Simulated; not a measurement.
# C4H10Si2: results and run times by method

C4H10Si2 (SMILES C=C1C[SiH2]C[SiH2]1) has 16 atoms, and is taken here as neutral and with spin multiplicity 1. A run at the CCSD(T)/def2-SVP level (142 basis functions) needed 17 s, on 4 threads of an Arm Neoverse V1. Every run below took under a minute.

Neighbour distances: Si–C 1.89 to 1.91 Å, C–C 1.34 to 1.52 Å, Si–H 1.49 Å, C–H 1.09 to 1.11 Å. Single points, run with an electronic-structure code. Hardware for each run: 4 threads of an Arm Neoverse V1.

| Method | Basis | Energy (hartree) | Correlation energy (hartree) | HOMO–LUMO gap (eV) | Dipole (D) | Wall time | Notes |
| --- | --- | --- | --- | --- | --- | --- | --- |
| PBE0 | def2-SVPD (208 functions) | −736.69496 | – | 6.79 | 0.31 | 5.4 s | also forces |
| MP2 | def2-TZVPP (348 functions) | −736.14427 | −0.91222 | – | – | 8.4 s | 14 frozen orbitals |
| CCSD(T) | def2-SVP (142 functions) | −735.70354 | −0.84779 | – | – | 17 s | 14 frozen orbitals |

No ratio to PBE0/def2-SVPD is drawn for MP2/def2-TZVPP or CCSD(T)/def2-SVP, since the runs differ in settings.

Another geometry was used too. Neighbour distances: Si–C 1.89 to 1.91 Å, C–C 1.33 to 1.50 Å, Si–H 1.47 Å, C–H 1.08 to 1.09 Å. Single point, run with an electronic-structure code. Settings: def2-SVP (142 functions); no search from other starts. r²SCAN-D4 took 2.1 s on 4 threads of an Arm Neoverse V1. Result: energy −736.96876 hartree.

The CCSD(T)/def2-SVP run was launched with `dft run input.yaml --threads 4 --pin off --max-ram 7830MiB --events-out events.jsonl --progress --plain --runs-dir runs`.

Each time is the wall time of a single run on a shared host, where other jobs can slow it. The times of the program are those of a development build of December 2026. Unless noted, its times include a search for a lower state from other starts. The results hold for the settings shown, and need not be converged.
